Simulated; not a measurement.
# The cost of calculations on C2H4Sn

C2H4Sn (SMILES C[CH]=[Sn]) has 7 atoms, and is taken here as neutral and with spin multiplicity 1. A run at the CCSD(T)/def2-TZVP level (136 basis functions) took 31 s, on 1 thread of an Intel Xeon Platinum 8223CL (Skylake/Cascade Lake). Every run below took under a minute.

Neighbour distances: Sn–C 2.02 Å, C–C 1.50 Å, C–H 1.10 to 1.11 Å. Single points, run with an electronic-structure code. Settings: core potential. Hardware for each run: 1 thread of an Intel Xeon Platinum 8223CL (Skylake/Cascade Lake).
- PBE0 (def2-TZVPD, 166 functions; also forces): 6.3 s; energy −292.78996 hartree, HOMO–LUMO gap 2.77 eV, dipole 0.42 D
- CCSD(T) (def2-TZVP, 136 functions; 6 frozen orbitals): 31 s; energy −292.05759 hartree, correlation energy −0.68569 hartree

No cost ratio is given, since the runs differ in settings.

Another geometry was used too. Neighbour distances: Sn–C 2.03 Å, C–C 1.51 Å, C–H 1.09 Å. Single point, computed with an electronic-structure code. Settings: def2-SVP (74 functions); no search from other starts; core potential. r²SCAN-D4 took 1.6 s on 1 thread of an Intel Xeon Platinum 8223CL (Skylake/Cascade Lake). Result: energy −292.81433 hartree.

The CCSD(T)/def2-TZVP run was launched with `dft run input.yaml --threads 1 --pin off --max-ram 2610MiB --events-out events.jsonl --progress --plain --runs-dir runs`.

Times are wall-clock times, each measured once on a shared host, where other jobs can slow it. The program was a development build of December 2026, and later builds may differ in speed. Unless noted, its times include a search for a lower state from other starts. The results hold for the settings shown, and need not be converged.
